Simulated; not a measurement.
Timings for CH6KSi: PBE, CCSD(T) and more

CH6KSi has 9 atoms, and is taken here with a charge of +1 and with spin multiplicity 1. A run at the CCSD(T)/def2-TZVPPD level (223 basis functions) needed 41 s, on 4 threads of an Arm Neoverse V1. Every run below took under a minute.

Neighbour distances: K–Si 3.92 Å, Si–C 1.85 Å, Si–H 1.48 to 1.50 Å, C–H 1.09 Å. Single points, run with an electronic-structure code. Hardware for each run: 4 threads of an Arm Neoverse V1.

Method     Basis                        Energy (hartree)  Correlation energy (hartree)  HOMO–LUMO gap (eV)  Wall time  Notes
PBE-D4     def2-TZVPPD (223 functions)  −930.55583        –                             –                   2.0 s
revPBE-D4  def2-TZVPPD (223 functions)  −930.83299        –                             –                   1.9 s
B97M-V     def2-TZVPPD (223 functions)  −930.76644        –                             –                   8.0 s
r²SCAN-D4  def2-TZVPPD (223 functions)  −930.90133        –                             –                   3.6 s
HF         STO-3G (33 functions)        −919.52226        –                             –                   0.10 s
B3LYP-D4   def2-TZVPPD (223 functions)  −931.04489        –                             –                   2.6 s
PBE0-D4    def2-TZVPPD (223 functions)  −930.64765        –                             7.54                2.4 s
ωB97M-V    def2-TZVPPD (223 functions)  −930.90332        –                             –                   8.5 s
B2PLYP     def2-TZVPPD (223 functions)  −930.67664        –                             –                   4.2 s      11 frozen orbitals
MP2        def2-QZVPPD (407 functions)  −929.89890        −0.53955                      –                   12 s       11 frozen orbitals
CCSD(T)    def2-TZVPPD (223 functions)  −929.87283        −0.53585                      –                   41 s       11 frozen orbitals

With matching settings and hardware, ωB97M-V/def2-TZVPPD took about 4.2 times as long as PBE-D4/def2-TZVPPD, B2PLYP/def2-TZVPPD about 2.1 times and CCSD(T)/def2-TZVPPD about 20 times. No ratio to PBE-D4/def2-TZVPPD is drawn for MP2/def2-QZVPPD, since the runs differ in settings.

The CCSD(T)/def2-TZVPPD run was launched with:
    dft run in.yaml --threads 4 --pin off --events-out ev --progress --plain --max-ram 9574MiB

Each time is the wall time of a single run on a host shared with other jobs, which makes it rough. The times of the program are those of a development build of December 2026. Unless noted, its times include a search for a lower state from other starts. Results belong to these settings; their convergence is not shown here.
